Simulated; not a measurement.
# Timings for SnSi: PBE, G₀W₀@PBE and more

The system is a crystal of composition SnSi. A run at the G₀W₀@PBE level (2 atoms, 4×4×4 k mesh) took 1.7 min, on 2 threads of an Arm Neoverse V2.

Cell: 2 atoms, space group F-43m, edges of 4.255 Å, angles of 60°, 27.24 Å³ per atom. Single points, run with an electronic-structure code. Settings: plane waves to 420 eV with PAW; no spin polarisation.

| Method | k mesh | Gap (eV) | Pressure (GPa) | Wall time | Hardware | Notes |
| --- | --- | --- | --- | --- | --- | --- |
| PBE | 6×6×6 | 0.50 | 1.5 | 0.55 s | 4 threads, Arm Neoverse V1 | also forces and stress |
| HSE06 | 4×4×4 | 1.12 | −0.1 | 8.4 s | 4 threads, Arm Neoverse N1 | also forces, stress and fields on a grid |
| HSE06 | 4×4×4 | 1.12 | −0.1 | 16 s | 1 × NVIDIA H100 + 2 threads, AMD EPYC 7R13 (Zen 3) | also forces, stress, bands on a path and fields on a grid |
| G₀W₀@HSE06 | 4×4×4 | 1.17 | – | 58 s | 2 threads, Arm Neoverse V2 | 204 empty bands; screening to 140 eV; contour deformation |
| G₀W₀@LDA | 4×4×4 | 0.83 | – | 24 s | 2 threads, Arm Neoverse V2 | 204 empty bands; screening to 140 eV; contour deformation |
| G₀W₀@PBE | 4×4×4 | 0.88 | – | 1.7 min | 2 threads, Arm Neoverse V2 | 376 empty bands; screening to 210 eV; contour deformation |

No ratio to PBE is drawn for the higher levels, since the runs differ in hardware and settings. The 1.17 eV of G₀W₀@HSE06 is a quasiparticle gap; its starting point has 1.12 eV.

Starting cell: 4 atoms, space group Pmma, edges of 4.246, 4.246 and 6.004 Å, angles of 90°, 27.06 Å³ per atom. Relaxation of cell and atoms, computed with an electronic-structure code. Settings: plane waves to 500 eV with PAW; a 10×10×8 k mesh; no spin polarisation. r²SCAN took 6.1 min on 1 thread of an Intel Xeon Platinum 8259CL (Cascade Lake). Result: relaxed volume 27.00 Å³/atom, no gap.

The G₀W₀@PBE run was launched with `dft run input.yaml --threads 2 --pin off --max-ram 3686MiB --backend cpu --events-out ev --progress --plain --runs-dir out`.

Times are wall-clock times, each measured once on a host shared with other jobs, which makes it rough. Other jobs may have used the GPU too. The times of the program are those of a development build of December 2026. Gaps are read on the k mesh, which can miss the band edges. Results belong to these settings; their convergence is not shown here.
